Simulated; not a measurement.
# The cost of calculations on ZnSiHOClF

ZnSiHOClF (SMILES F[Si+](Cl)[O][ZnH]) has 6 atoms, and is taken here with a charge of +1 and with spin multiplicity 1. A run at the CCSD(T)/def2-SVP level (100 basis functions) needed 19 s, on 1 thread of an Intel Xeon 6975P-C (Granite Rapids). Every run below took under a minute.

Neighbour distances include: Zn–O 1.85 Å, Si–Cl 1.97 Å, Si–F 1.57 Å, Si–O 1.55 Å. Single points, run with an electronic-structure code. Each run used 1 thread of an Intel Xeon 6975P-C (Granite Rapids).

| Method | Basis | Energy (hartree) | Correlation energy (hartree) | HOMO–LUMO gap (eV) | Wall time | Notes |
| --- | --- | --- | --- | --- | --- | --- |
| PBE0 | def2-TZVPD (229 functions) | −2704.04359 | – | 6.50 | 12 s | also forces |
| MP2 | def2-TZVPP (224 functions) | −2702.73069 | −1.59270 | – | 9.6 s | 17 frozen orbitals |
| CCSD(T) | def2-SVP (100 functions) | −2701.35507 | −0.96234 | – | 19 s | 17 frozen orbitals |

No ratio to PBE0/def2-TZVPD is drawn for MP2/def2-TZVPP or CCSD(T)/def2-SVP, since the runs differ in settings.

Another geometry was used too. Neighbour distances include: Zn–O 1.90 Å, Si–Cl 1.92 Å, Si–F 1.57 Å, Si–O 1.54 Å. Single point, run with an electronic-structure code. Settings: def2-SVP (100 functions); no search from other starts. r²SCAN-D4 took 1.8 s on 1 thread of an Intel Xeon 6975P-C (Granite Rapids). Result: energy −2703.84287 hartree, HOMO–LUMO gap 5.38 eV.

The CCSD(T)/def2-SVP run was launched with `dft run input.yaml --threads 1 --pin off --max-ram 2610MiB --events-out events.jsonl --progress --plain --runs-dir runs`.

Each time is the wall time of a single run on a host shared with other jobs, which makes it rough. The times of the program are those of a development build of December 2026. Unless noted, its times include a search for a lower state from other starts. The results hold for the settings shown, and need not be converged.
